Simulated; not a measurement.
# The cost of calculations on Bi4Te

Bi4Te has 5 atoms, and is taken here with a charge of −1 and with spin multiplicity 2. A run at the RPA@PBE/def2-TZVPD level (283 basis functions) needed 46 s, on 4 threads of an Arm Neoverse V2, building on an earlier run. Every run below took under a minute.

Neighbour distances: Bi–Bi 2.94 to 3.05 Å, Bi–Te 2.96 Å. Single points, computed with an electronic-structure code. Settings: def2-TZVPD (283 functions); unrestricted; no search from other starts; core potential; started from an earlier run. Each one ran with 4 threads of an Arm Neoverse V2.

| Method | Energy (hartree) | Correlation energy (hartree) | Wall time | Notes |
| --- | --- | --- | --- | --- |
| PBE-D4 | −1126.98506 | – | 14 s | also forces |
| r²SCAN-D4 | −1127.35981 | – | 27 s |  |
| B3LYP-D4 | −1127.25104 | – | 31 s |  |
| PBE0-D4 | −1126.88309 | – | 26 s |  |
| r²SCANh-D4 | −1127.25443 | – | 51 s |  |
| MP2 | −1123.65915 | −2.19527 | 57 s | 20 frozen orbitals |
| RPA@PBE | −1124.08414 | −2.71005 | 46 s | 20 frozen orbitals |

No ratio to PBE-D4 is drawn for the higher levels, since the runs differ in settings. ⟨S²⟩ of the unrestricted determinant reaches 1.25, against 0.75 for a pure spin state.

The RPA@PBE run was launched with `dft run in.yaml --threads 4 --pin off --events-out ev --progress --plain --max-ram 4787MiB`.

Times are wall-clock times, each measured once on a host shared with other jobs, which makes it rough. The times of the program are those of a development build of December 2026. Results belong to these settings; their convergence is not shown here.
